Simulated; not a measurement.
The cost of calculations on C6H10O2

C6H10O2 (SMILES COC1CC(C)=C1O) has 18 atoms, and is taken here as neutral and with spin multiplicity 1. A run at the CCSD(T)/def2-SVP level (162 basis functions) needed 3.1 min, on 2 threads of an Intel Xeon at 2.5 GHz (Skylake/Cascade Lake). Every run below took under five minutes.

Neighbour distances: C–O 1.35 to 1.41 Å, C–C 1.35 to 1.56 Å, O–H 0.97 Å, C–H 1.10 to 1.11 Å. Single points, run with an electronic-structure code. Hardware for each run: 2 threads of an Intel Xeon at 2.5 GHz (Skylake/Cascade Lake).

Method   Basis                       Energy (hartree)  Correlation energy (hartree)  Wall time  Notes
MP2      def2-TZVPP (388 functions)  −384.30646        −1.47148                      54 s       8 frozen orbitals
CCSD(T)  def2-SVP (162 functions)    −383.69492        −1.29786                      3.1 min    8 frozen orbitals

No cost ratio is given, since the runs differ in settings.

Another geometry was used too. Neighbour distances: C–O 1.36 to 1.41 Å, C–C 1.34 to 1.55 Å, O–H 0.96 Å, C–H 1.09 to 1.10 Å. Single point, run with an electronic-structure code. Settings: def2-SVP (162 functions); no search from other starts. r²SCAN-D4 took 6.9 s on 2 threads of an Intel Xeon at 2.5 GHz (Skylake/Cascade Lake). Result: energy −384.53304 hartree, HOMO–LUMO gap 5.46 eV.

The CCSD(T)/def2-SVP run was launched with:
    dft run input.yaml --threads 2 --pin off --max-ram 5220MiB --events-out events.jsonl --progress --plain --runs-dir runs

Each time is the wall time of a single run on a shared host, where other jobs can slow it. The program was a development build of December 2026, and later builds may differ in speed. Unless noted, its times include a search for a lower state from other starts. Results belong to these settings; their convergence is not shown here.
